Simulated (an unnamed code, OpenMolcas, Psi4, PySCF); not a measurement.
CH4ClGa at 12 levels of theory: results, times and hardware

CH4ClGa has 7 atoms, and is taken here with a charge of +1 and with spin multiplicity 2. A run at the CCSD(T)/def2-SVP level (84 basis functions) took 40 s in the unnamed code, on 1 thread of an Intel Xeon 6975P-C (Granite Rapids).

Neighbour distances: Ga–Cl 2.16 Å, Ga–C 1.95 Å, Ga–H 1.56 Å, C–H 1.09 Å. Single points, run with the unnamed code. Settings: def2-SVP (84 functions); unrestricted. Each one ran with 1 thread of an Intel Xeon 6975P-C (Granite Rapids).

Method   Energy (hartree)  Correlation energy (hartree)  Wall time  Notes
PBE      −2424.28934       –                             6.3 s
revPBE   −2424.59674       –                             5.4 s
r²SCAN   −2424.76614       –                             11 s
HF       −2422.21260       –                             11 s
B3LYP    −2424.89113       –                             7.5 s
HSE06    −2424.35746       –                             8.1 s
PBE0     −2424.36763       –                             7.8 s
B2PLYP   −2424.25217       –                             13 s       15 frozen orbitals
MP2      −2422.68141       −0.46881                      8.7 s      15 frozen orbitals
RPA@PBE  −2422.95876       −0.79397                      9.6 s      15 frozen orbitals
CCSD(T)  −2422.73464       −0.52205                      40 s       15 frozen orbitals

No ratio to PBE is drawn for the higher levels, because of different settings or searches for a lower state. MP2 gives 90 % of the correlation energy of CCSD(T). The T1 diagnostic reaches 0.059, so coupled cluster is less dependable here than usual.

The geometry is the same as above. Single points, computed with Psi4 1.11. Settings: def2-SVP (84 functions); unrestricted.

Method   Energy (hartree)  Correlation energy (hartree)  Hardware                                             Notes
revPBE   −2424.59674       –                             1 thread, Intel Xeon Platinum 8259CL (Cascade Lake)  also forces
r²SCAN   −2424.76600       –                             1 thread, Intel Xeon Platinum 8259CL (Cascade Lake)  also forces
HF       −2422.21260       –                             1 thread, Intel Xeon Platinum 8259CL (Cascade Lake)  also forces
HSE06    −2424.38692       –                             1 thread, Intel Xeon Platinum 8259CL (Cascade Lake)  also forces
B2PLYP   −2424.25217       –                             1 thread, Intel Xeon Platinum 8259CL (Cascade Lake)  15 frozen orbitals; density fitting for correlation
MP2      −2422.68141       −0.46881                      1 thread, Intel Xeon Platinum 8259CL (Cascade Lake)  15 frozen orbitals
MP3      −2422.69648       −0.48388                      1 thread, Intel Xeon 6975P-C (Granite Rapids)        15 frozen orbitals
CCSD(T)  −2422.73464       −0.52205                      1 thread, Intel Xeon 6975P-C (Granite Rapids)        15 frozen orbitals

MP2 gives 90 % of the correlation energy of CCSD(T). The T1 diagnostic reaches 0.083, so coupled cluster is less dependable here than usual.

The geometry is the same as above. Single points, run with PySCF 2.14.0. Settings: def2-SVP (84 functions); unrestricted. Each one ran with 1 thread of an Arm Neoverse V1.

Method  Energy (hartree)  Notes
revPBE  −2424.59674
r²SCAN  −2424.76614
B3LYP   −2424.89113
B2PLYP  −2424.25217       15 frozen orbitals

The geometry is the same as above. Single points, computed with OpenMolcas 26.06. Settings: def2-SVP (84 functions). Each one ran with 1 thread of an AMD EPYC 9R45 (Zen 5).

Method   Energy (hartree)  Notes
PBE      −2424.28933       unrestricted
r²SCAN   −2424.76608       unrestricted
HF       −2422.21222       unrestricted
PBE0     −2424.36762       unrestricted
CCSD(T)  −2422.73527       15 frozen orbitals; restricted open-shell

The CCSD(T) (unnamed code) run was launched with:
    dft run job.yaml --threads 1 --pin off --max-ram 3480MiB --events-out events.jsonl --progress --plain --runs-dir runs

Each time is the wall time of a single run on a host shared with other jobs, which makes it rough. The times of the unnamed code are those of a development build of December 2026. Unless noted, its times include a search for a lower state from other starts. Results belong to these settings; their convergence is not shown here.
